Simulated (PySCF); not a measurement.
# C5H3Cl3 at 3 levels of theory: results, times and hardware

C5H3Cl3 (SMILES C=C=C=CC(Cl)(Cl)Cl) has 11 atoms, and is taken here as neutral and with spin multiplicity 1. An NMR calculation at the PBE0/pcSseg-1 level (172 basis functions) needed 20 s in PySCF, on 1 thread of an Arm Neoverse V1. Every run below took under a minute.

Neighbour distances: C–Cl 1.77 to 1.79 Å, C–C 1.26 to 1.48 Å, C–H 1.08 Å. NMR calculations, run with PySCF 2.14.0 (with in-house routines). Settings: density fitting. Each run used 1 thread of an Arm Neoverse V1.
- PBE (pcSseg-1, 172 functions; continuum solvent, methanol): 14 s; mean C shielding 38.9 ppm, mean H shielding 25.14 ppm, HOMO–LUMO gap 3.39 eV
- PBE0 (pcSseg-1, 172 functions; also field gradients): 20 s; mean C shielding 43.4 ppm, mean H shielding 25.62 ppm, HOMO–LUMO gap 5.21 eV
- ωB97X (def2-SVP, 139 functions; also field gradients): 23 s; mean C shielding 63.3 ppm, mean H shielding 26.12 ppm, HOMO–LUMO gap 9.42 eV

No ratio to PBE/pcSseg-1 is drawn for PBE0/pcSseg-1 or ωB97X/def2-SVP, since the runs differ in settings.

Each time is the wall time of a single run on a shared host, where other jobs can slow it. Results belong to these settings; their convergence is not shown here.
